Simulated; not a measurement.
# AlBH4O2: results and run times by method

AlBH4O2 has 8 atoms, and is taken here as neutral and with spin multiplicity 1. A run at the CCSD(T)/def2-TZVPP level (191 basis functions) needed 36 s, on 2 threads of an Intel Xeon Platinum 8488C (Sapphire Rapids). Every run below took under a minute.

Neighbour distances include: Al–O 1.73 Å, B–O 1.23 to 1.84 Å, Al–H 1.57 Å, O–H 0.96 Å. Single points, run with an electronic-structure code. Settings: def2-TZVPP (191 functions). Each one ran with 2 threads of an Intel Xeon Platinum 8488C (Sapphire Rapids).

| Method | Energy (hartree) | Correlation energy (hartree) | HOMO–LUMO gap (eV) | Wall time | Notes |
| --- | --- | --- | --- | --- | --- |
| PBE-D4 | −419.94881 | – | – | 1.4 s |  |
| r²SCAN-D4 | −420.16999 | – | – | 2.4 s |  |
| B3LYP-D4 | −420.33314 | – | – | 2.2 s |  |
| PBE0-D4 | −419.97346 | – | 5.92 | 2.2 s |  |
| ωB97M-V | −420.21374 | – | – | 6.0 s |  |
| CCSD(T) | −419.52996 | −0.71201 | – | 36 s | 8 frozen orbitals |

With matching settings and hardware, r²SCAN-D4 took about 1.7 times as long as PBE-D4, ωB97M-V about 4.3 times and CCSD(T) about 25 times.

The CCSD(T) run was launched with `dft run in.yaml --threads 2 --pin off --events-out ev --progress --plain --max-ram 4352MiB`.

Times are wall-clock times, each measured once on a host shared with other jobs, which makes it rough. The times of the program are those of a development build of December 2026. Unless noted, its times include a search for a lower state from other starts. The results hold for the settings shown, and need not be converged.
